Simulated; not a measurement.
# How long does CCSD(T) take for ZnBOF?

ZnBOF (SMILES O=[B][Zn][F]) has 4 atoms, and is taken here as neutral and with spin multiplicity 1. A run at the CCSD(T)/def2-TZVPP level (157 basis functions) needed 17 s, on 1 thread of an Intel Xeon 6975P-C (Granite Rapids). Every run below took under a minute.

Neighbour distances: Zn–F 1.74 Å, Zn–B 1.99 Å, B–O 1.20 Å. Single points, run with an electronic-structure code. Each one ran with 1 thread of an Intel Xeon 6975P-C (Granite Rapids).
- PBE0 (def2-TZVPD, 168 functions; also forces): 3.9 s; energy −1979.02249 hartree, HOMO–LUMO gap 8.52 eV, dipole 0.87 D
- CCSD(T) (def2-TZVPP, 157 functions; 8 frozen orbitals): 17 s; energy −1978.31663 hartree, correlation energy −1.35921 hartree

No cost ratio is given, since the runs differ in settings.

Another geometry was used too. Neighbour distances: Zn–F 1.69 Å, Zn–B 1.97 Å, B–O 1.18 Å. Single point, run with an electronic-structure code. Settings: def2-SVP (73 functions); no search from other starts. r²SCAN-D4 took 1.0 s on 1 thread of an Intel Xeon 6975P-C (Granite Rapids). Result: energy −1978.86723 hartree, HOMO–LUMO gap 6.94 eV.

The CCSD(T)/def2-TZVPP run was launched with `dft run input.yaml --threads 1 --pin off --max-ram 2610MiB --events-out events.jsonl --progress --plain --runs-dir runs`.

Times are wall-clock times, each measured once on a host shared with other jobs, which makes it rough. The times of the program are those of a development build of December 2026. Unless noted, its times include a search for a lower state from other starts. Results belong to these settings; their convergence is not shown here.
